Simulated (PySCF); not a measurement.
# C7H16S2: results and run times by method

C7H16S2 (SMILES CSC(C)CC(C)SC) has 25 atoms, and is taken here as neutral and with spin multiplicity 1. An NMR calculation at the PBE0/pcSseg-1 level (247 basis functions) needed 54 s in PySCF, on 1 thread of an Arm Neoverse V1. Every run below took under a minute.

Neighbour distances: C–S 1.81 to 1.84 Å, C–C 1.52 to 1.53 Å, C–H 1.08 to 1.09 Å. NMR calculations, computed with PySCF 2.14.0 (with in-house routines). Settings: density fitting. Each run used 1 thread of an Arm Neoverse V1.

| Method | Basis | Mean C shielding (ppm) | Mean H shielding (ppm) | HOMO–LUMO gap (eV) | Wall time |
| --- | --- | --- | --- | --- | --- |
| CAM-B3LYP | 6-31G* (166 functions) | 164.8 | 30.65 | 9.57 | 41 s |
| PBE0 | pcSseg-1 (247 functions) | 153.5 | 29.92 | 6.88 | 54 s |

No ratio is drawn from the two times, since the runs differ in settings.

Times are wall-clock times, each measured once on a host shared with other jobs, which makes it rough. The results hold for the settings shown, and need not be converged.
